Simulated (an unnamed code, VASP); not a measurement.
# What PBE and G₀W₀+BSE@PBE cost for SnSeS

The system is a crystal of composition SnSeS. A run at the G₀W₀+BSE@PBE level (3 atoms, 4×4×2 k mesh) finished in 19 min in VASP, with 1 MPI rank on an Intel Xeon Platinum 8259CL (Cascade Lake).

Cell: 3 atoms, space group P3m1, edges of 3.760, 3.760 and 6.364 Å, angles of 90°, 90° and 120°, 25.98 Å³ per atom. Single points, run with VASP 6.6.1. Settings: no spin polarisation.

| Method | Basis | k mesh | Gap (eV) | Lowest direct exciton (eV) | Pressure (GPa) | Largest force (eV/Å) | Wall time | Hardware | Notes |
| --- | --- | --- | --- | --- | --- | --- | --- | --- | --- |
| PBE | PAW (S_GW, Se_GW, Sn_d_GW), 450 eV | 4×4×2 | 0.98 | – | 2.2 | 0.221 | 29 s | 1 MPI rank, Intel Xeon Platinum 8259CL (Cascade Lake) | also forces, stress and fields on a grid |
| r²SCAN | PAW (S, Se, Sn_d), 550 eV | 6×6×4 | 1.29 | – | 0.0 | 0.010 | 2.6 min | 1 MPI rank, Intel Xeon Platinum 8481C (Sapphire Rapids) | also forces and stress |
| B3LYP | PAW (S, Se, Sn_d), 400 eV | 4×4×2 | 2.12 | – | 2.8 | 0.081 | 5.6 min | 1 MPI rank, Intel Xeon | also forces and stress |
| PBE0 | PAW (S, Se, Sn_d), 400 eV | 4×4×2 | 2.46 | – | −1.0 | 0.268 | 5.9 min | 1 MPI rank, Intel Xeon | also forces and stress |
| G₀W₀@LDA | PAW (S_GW, Se_GW, Sn_d_GW), 450 eV | 4×4×2 | 1.52 | – | – | – | 5.4 min | 1 MPI rank, Intel Xeon Platinum 8259CL (Cascade Lake) | 139 bands; screening to 80 eV; PRECFOCK = Fast |
| G₀W₀@PBE | PAW (S_GW, Se_GW, Sn_d_GW), 450 eV | 4×4×2 | 1.65 | – | – | – | 5.8 min | 1 MPI rank, Intel Xeon Platinum 8259CL (Cascade Lake) | 139 bands; screening to 80 eV; PRECFOCK = Fast |
| evGW₀@PBE | PAW (S_GW, Se_GW, Sn_d_GW), 450 eV | 4×4×2 | 1.79 | – | – | – | 13 min | 1 MPI rank, Intel Xeon Platinum 8259CL (Cascade Lake) | 116 bands; screening to 100 eV; 4 iterations; PRECFOCK = Fast |
| G₀W₀+BSE@PBE | PAW (S_GW, Se_GW, Sn_d_GW), 450 eV | 4×4×2 | 1.69 | 1.78 | – | – | 19 min | 1 MPI rank, Intel Xeon Platinum 8259CL (Cascade Lake) | 494 bands; screening to 150 eV; BSE over 3 filled and 6 empty bands; PRECFOCK = Fast in GW |

No ratio to PBE is drawn for the higher levels, since the runs differ in hardware or settings. The 1.52 eV of G₀W₀@LDA is a quasiparticle gap; its starting point has 0.85 eV. The exciton of G₀W₀+BSE@PBE is to be compared with that run's direct quasiparticle gap of 2.11 eV. The times of r²SCAN, B3LYP and PBE0 include a first step with PBE, which took 32 s, 10 s and 12 s. Of the 19 min for G₀W₀+BSE@PBE, the GW step itself took 17 min and the BSE step took 14 s.

The cell is the same as above. Single points, computed with the unnamed code. Settings: no spin polarisation.

| Method | Basis | k mesh | Gap (eV) | Pressure (GPa) | Largest force (eV/Å) | Notes |
| --- | --- | --- | --- | --- | --- | --- |
| PBE | PAW, 420 eV | 6×6×4 | 0.99 | 2.0 | 0.251 | also forces and stress |
| r²SCAN | PAW, 500 eV | 8×8×4 | 1.29 | −0.1 | 0.017 | also forces, stress and fields on a grid |
| HSE06 | PAW, 420 eV | 6×6×4 | 1.70 | −0.9 | 0.225 | also forces, stress, bands on a path and fields on a grid |
| G₀W₀@HSE06 | PAW, 420 eV | 6×6×4 | 2.07 | – | – | 232 empty bands; screening to 120 eV; contour deformation |

No ratio to PBE is drawn for r²SCAN, HSE06 or G₀W₀@HSE06, since the runs differ in hardware and settings. From PBE to HSE06 the gap goes from 0.99 to 1.70 eV. The 2.07 eV of G₀W₀@HSE06 is a quasiparticle gap; its starting point has 1.70 eV.

The starting cell is the same as above. Relaxations of cell and atoms, computed with VASP 6.6.1. Settings: plane waves to 600 eV with PAW (S, Se, Sn_d); no spin polarisation.

| Method | k mesh | Relaxed volume (Å³/atom) | Gap (eV) | Wall time | Hardware |
| --- | --- | --- | --- | --- | --- |
| PBE | 9×9×4 | 28.53 | 0.97 | 8.5 min | 1 MPI rank, AMD EPYC 9R45 (Zen 5) |
| r²SCAN | 8×8×4 | 25.96 | 1.29 | 3.6 min | 1 MPI rank, Intel Xeon 6975P-C (Granite Rapids) |

No ratio is drawn from the two times, since the runs differ in hardware and settings.

The starting cell is the same as at the start above. Relaxations of cell and atoms, computed with the unnamed code. Settings: plane waves to 420 eV with PAW; a 6×6×4 k mesh; no spin polarisation.

| Method | Relaxed volume (Å³/atom) | Gap (eV) | Notes |
| --- | --- | --- | --- |
| PBE-D3(BJ) | 24.04 | 0.97 | also fields on a grid |
| PBE0 | 27.69 | 2.44 |  |

The cell relaxes to 27.69 Å³ per atom with PBE0, against 24.04 with PBE-D3(BJ).

Each step of the G₀W₀+BSE@PBE run was launched with `mpirun -np 1 vasp_std > vasp.out`.

Each time is the wall time of a single run on a shared host, where other jobs can slow it. The unnamed code was a development build of December 2026. Gaps are read on the k mesh, which can miss the band edges. The results hold for the settings shown, and need not be converged.
